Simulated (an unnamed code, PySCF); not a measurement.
# C5H8Cl2Si at 3 levels of theory: results, times and hardware

C5H8Cl2Si (SMILES ClC1C2C[SiH2]C1(Cl)C2) has 16 atoms, and is taken here as neutral and with spin multiplicity 1.

Neighbour distances include: C–Cl 1.76 to 1.77 Å, Si–C 1.92 Å, C–C 1.53 to 1.54 Å, Si–H 1.46 Å. Single points, run with the unnamed code. Each run used 4 threads of an Arm Neoverse V1.

| Method | Basis | Energy (hartree) | Wall time | Notes |
| --- | --- | --- | --- | --- |
| r²SCAN-D4 | def2-SVP (164 functions) | −1404.48819 | 3.6 s | no search from other starts |
| HF | STO-3G (60 functions) | −1386.47366 | 0.36 s |  |

No ratio is drawn from the two times, since the runs differ in settings.

Neighbour distances include: C–Cl 1.76 to 1.77 Å, Si–C 1.92 Å, C–C 1.53 to 1.54 Å, Si–H 1.46 Å. NMR calculation with field gradients and fields on a grid, run with PySCF 2.14.0 (with in-house routines). Settings: pcSseg-1 (197 functions); density fitting; PBE0. Result: mean C shielding 139.3 ppm, mean H shielding 29.04 ppm, HOMO–LUMO gap 7.55 eV.

The r²SCAN-D4/def2-SVP run was launched with `dft run input.yaml --threads 4 --pin off --max-ram 7830MiB --events-out events.jsonl --progress --plain --runs-dir runs`.

Times are wall-clock times, each measured once on a host shared with other jobs, which makes it rough. The times of the unnamed code are those of a development build of December 2026. Unless noted, its times include a search for a lower state from other starts. Results belong to these settings; their convergence is not shown here.
